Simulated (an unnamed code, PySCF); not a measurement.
# What r²SCAN and CCSD(T) cost for C4H10BNO2

C4H10BNO2 (SMILES CNB1OCCCO1) has 18 atoms, and is taken here as neutral and with spin multiplicity 1. A run at the CCSD(T)/def2-SVP level (162 basis functions) took 63 s in the unnamed code, on 4 threads of an Arm Neoverse V1.

Neighbour distances include: C–O 1.42 Å, C–N 1.44 Å, B–O 1.38 Å, C–C 1.53 Å. Single points, computed with the unnamed code. Hardware for each run: 4 threads of an Arm Neoverse V1.

| Method | Basis | Energy (hartree) | Correlation energy (hartree) | Wall time | Notes |
| --- | --- | --- | --- | --- | --- |
| MP2 | def2-TZVPP (388 functions) | −387.89301 | −1.44771 | 14 s | 8 frozen orbitals |
| CCSD(T) | def2-SVP (162 functions) | −387.27590 | −1.27090 | 63 s | 8 frozen orbitals |

No ratio is drawn from the two times, since the runs differ in settings.

Another geometry was used too. Neighbour distances include: C–O 1.41 Å, C–N 1.44 Å, B–O 1.38 Å, B–N 1.40 Å. NMR calculation with field gradients, run with PySCF 2.14.0 (with in-house routines). Settings: pcSseg-1 (186 functions); density fitting; PBE0. Result: mean C shielding 138.4 ppm, mean H shielding 28.69 ppm, HOMO–LUMO gap 7.90 eV.

Another geometry was used too. Neighbour distances include: C–O 1.41 Å, C–N 1.45 Å, B–O 1.38 Å, C–C 1.53 Å. Single point, computed with the unnamed code. Settings: def2-SVP (162 functions); no search from other starts. r²SCAN-D4 took 2.4 s on 4 threads of an Arm Neoverse V1. Result: energy −388.11835 hartree.

The CCSD(T)/def2-SVP run was launched with `dft run input.yaml --threads 4 --pin off --max-ram 7830MiB --events-out events.jsonl --progress --plain --runs-dir runs`.

Each time is the wall time of a single run on a shared host, where other jobs can slow it. The unnamed code was a development build of December 2026, and later builds may differ in speed. Unless noted, its times include a search for a lower state from other starts. Results belong to these settings; their convergence is not shown here.
